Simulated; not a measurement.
The cost of calculations on Ga27SbAs26

The system is a supercell of composition Ga27SbAs26. A run at the r²SCAN level (54 atoms, 2×2×2 k mesh) needed 2.5 min, on 4 threads of an Arm Neoverse V1.

Starting cell: 54 atoms, edges of 11.993 Å, angles of 60°, 22.59 Å³ per atom. Relaxation of the atoms, run with an electronic-structure code. Further output: populations and field gradients. Settings: plane waves to 420 eV with PAW; a 3×3×3 k mesh; no spin polarisation. PBE took 3.3 min on 4 threads of an Intel Xeon Platinum 8488C (Sapphire Rapids). Result: gap 0.50 eV.

Cell: 54 atoms, edges of 11.993 Å, angles of 60°, 22.59 Å³ per atom. Its atoms' positions may differ from those above. Single point with forces, stress, populations and field gradients, run with an electronic-structure code. Settings: plane waves to 500 eV with PAW; a 2×2×2 k mesh; no spin polarisation. r²SCAN took 2.5 min on 4 threads of an Arm Neoverse V1. Result: gap 0.99 eV, pressure 1.2 GPa, largest force 0.018 eV/Å.

The r²SCAN run was launched with:
    dft run input.yaml --threads 4 --pin off --max-ram 8192MiB --backend cpu --events-out ev --progress --plain --runs-dir out

Times are wall-clock times, each measured once on a shared host, where other jobs can slow it. The program was a development build of December 2026, and later builds may differ in speed. Gaps lie between the cell's highest filled and lowest empty level on the k mesh. The results hold for the settings shown, and need not be converged.
